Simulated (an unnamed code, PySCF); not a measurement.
# How long does CCSD(T) take for C3H5F3OS?

C3H5F3OS (SMILES FC(F)(F)OCCS) has 13 atoms, and is taken here as neutral and with spin multiplicity 1. A run at the CCSD(T)/def2-SVP level (141 basis functions) needed 44 s in the unnamed code, on 4 threads of an Arm Neoverse V1.

Neighbour distances include: C–S 1.82 Å, C–F 1.33 to 1.35 Å, C–O 1.34 to 1.44 Å, C–C 1.51 Å. Single points, run with the unnamed code. Each run used 4 threads of an Arm Neoverse V1.
- MP2 (def2-TZVPP, 329 functions; 12 frozen orbitals): 10 s; energy −889.11305 hartree, correlation energy −1.64976 hartree
- CCSD(T) (def2-SVP, 141 functions; 12 frozen orbitals): 44 s; energy −888.08469 hartree, correlation energy −1.35514 hartree

No cost ratio is given, since the runs differ in settings.

Another geometry was used too. Neighbour distances include: C–S 1.82 Å, C–F 1.33 to 1.35 Å, C–O 1.32 to 1.44 Å, C–C 1.52 Å. TDDFT calculation with polarisability, computed with PySCF 2.14.0 (with in-house routines). Settings: def2-SVPD (219 functions); density fitting; PBE0 (6 singlets and 2 triplets). Result: lowest singlet excitation 5.75 eV, HOMO–LUMO gap 7.37 eV.

Another geometry was used too. Neighbour distances include: C–S 1.82 Å, C–F 1.33 to 1.35 Å, C–O 1.32 to 1.44 Å, C–C 1.51 Å. Single point, run with the unnamed code. Settings: def2-SVP (141 functions); no search from other starts. r²SCAN-D4 took 2.0 s on 4 threads of an Arm Neoverse V1. Result: energy −889.53235 hartree.

The CCSD(T)/def2-SVP run was launched with `dft run input.yaml --threads 4 --pin off --max-ram 7830MiB --events-out events.jsonl --progress --plain --runs-dir runs`.

Each time is the wall time of a single run on a host shared with other jobs, which makes it rough. The times of the unnamed code are those of a development build of December 2026. Unless noted, its times include a search for a lower state from other starts. The results hold for the settings shown, and need not be converged.
